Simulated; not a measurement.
What MP2 and CCSD(T) cost for Si3H3

Si3H3 (SMILES [SiH]1[SiH]=[SiH]1) has 6 atoms, and is taken here as neutral and with spin multiplicity 2. A run at the CCSD(T)/def2-SVP level (69 basis functions) took 7.8 s, on 1 thread of an Intel Xeon Platinum 8259CL (Cascade Lake). Every run below took under a minute.

Neighbour distances: Si–Si 2.14 to 2.32 Å, Si–H 1.49 to 1.52 Å. Single points, run with an electronic-structure code. Settings: unrestricted. Hardware for each run: 1 thread of an Intel Xeon Platinum 8259CL (Cascade Lake).

Method   Basis                       Energy (hartree)  Correlation energy (hartree)  Wall time  Notes
MP2      def2-TZVPP (168 functions)  −868.76525        −0.32947                      18 s       15 frozen orbitals
CCSD(T)  def2-SVP (69 functions)     −868.45959        −0.32641                      7.8 s      15 frozen orbitals

No cost ratio is given, since the runs differ in settings. ⟨S²⟩ of the unrestricted determinant reaches 0.93, against 0.75 for a pure spin state. The T1 diagnostic reaches 0.047, so coupled cluster is less dependable here than usual.

The CCSD(T)/def2-SVP run was launched with:
    dft run input.yaml --threads 1 --pin off --max-ram 2610MiB --events-out events.jsonl --progress --plain --runs-dir runs

Times are wall-clock times, each measured once on a host shared with other jobs, which makes it rough. The times of the program are those of a development build of December 2026. Unless noted, its times include a search for a lower state from other starts. Results belong to these settings; their convergence is not shown here.
